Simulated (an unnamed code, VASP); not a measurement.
# Mg4Al4P4S4 at 3 levels of theory: results, times and hardware

The system is an interface cell of composition Mg4Al4P4S4. A run at the HSE06 level (16 atoms, 6×4×2 k mesh) took 13 s in the unnamed code, on one NVIDIA H100 GPU and 2 threads of an AMD EPYC 7R13 (Zen 3).

Cell: 16 atoms, edges of 3.868, 5.470 and 15.933 Å, angles of 90°. Single points, run with the unnamed code. Settings: no spin polarisation. Each run used one NVIDIA H100 GPU and 2 threads of an AMD EPYC 7R13 (Zen 3).
- r²SCAN (plane waves to 500 eV with PAW (an earlier set); 8×6×2 mesh; also forces): 3.3 s; gap 2.21 eV, largest force 0.038 eV/Å
- HSE06 (plane waves to 420 eV with PAW (an earlier set); 6×4×2 mesh): 13 s; gap 2.60 eV

No ratio is drawn from the two times, since the runs differ in settings.

The cell is the same as above. Single points with forces and stress, computed with VASP 6.6.1. Settings: an 8×6×2 k mesh; no spin polarisation. Each one ran with 1 MPI rank on an AMD EPYC (Zen 5).
- PBEsol (plane waves to 520 eV with PAW (Al, Mg, P, S)): gap 1.73 eV, largest force 0.020 eV/Å
- r²SCAN (plane waves to 580 eV with PAW (Al, Mg, P, S); also fields on a grid): gap 2.21 eV, largest force 0.043 eV/Å

r²SCAN includes a first step with PBE.

Each step of the r²SCAN (VASP) run was launched with `mpirun -np 1 vasp_std > vasp.out`.

Each time is the wall time of a single run on a shared host, where other jobs can slow it. Other jobs may have used the GPU too. The unnamed code was a development build of December 2026, and later builds may differ in speed. Gaps lie between the cell's highest filled and lowest empty level on the k mesh. Results belong to these settings; their convergence is not shown here.
